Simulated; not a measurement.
# C6H6BCl: results and run times by method

C6H6BCl (SMILES Bc1cccc(Cl)c1) has 14 atoms, and is taken here as neutral and with spin multiplicity 1. A run at the CCSD(T)/def2-SVP level (146 basis functions) finished in 30 s, on 4 threads of an Arm Neoverse V1. Every run below took under a minute.

Neighbour distances include: C–Cl 1.75 Å, C–C 1.39 to 1.41 Å, B–C 1.54 Å, C–H 1.09 Å. Single points, run with an electronic-structure code. Hardware for each run: 4 threads of an Arm Neoverse V1.
- MP2 (def2-TZVPP, 343 functions; 12 frozen orbitals): 11 s; energy −716.20100 hartree, correlation energy −1.22628 hartree
- CCSD(T) (def2-SVP, 146 functions; 12 frozen orbitals): 30 s; energy −715.62887 hartree, correlation energy −1.08930 hartree

No cost ratio is given, since the runs differ in settings.

Another geometry was used too. Neighbour distances include: C–Cl 1.73 Å, C–C 1.38 to 1.40 Å, B–C 1.55 Å, C–H 1.08 Å. Single point, run with an electronic-structure code. Settings: def2-SVP (146 functions); no search from other starts. r²SCAN-D4 took 2.0 s on 4 threads of an Arm Neoverse V1. Result: energy −716.76415 hartree.

The CCSD(T)/def2-SVP run was launched with `dft run input.yaml --threads 4 --pin off --max-ram 7830MiB --events-out events.jsonl --progress --plain --runs-dir runs`.

Times are wall-clock times, each measured once on a host shared with other jobs, which makes it rough. The times of the program are those of a development build of December 2026. Unless noted, its times include a search for a lower state from other starts. The results hold for the settings shown, and need not be converged.
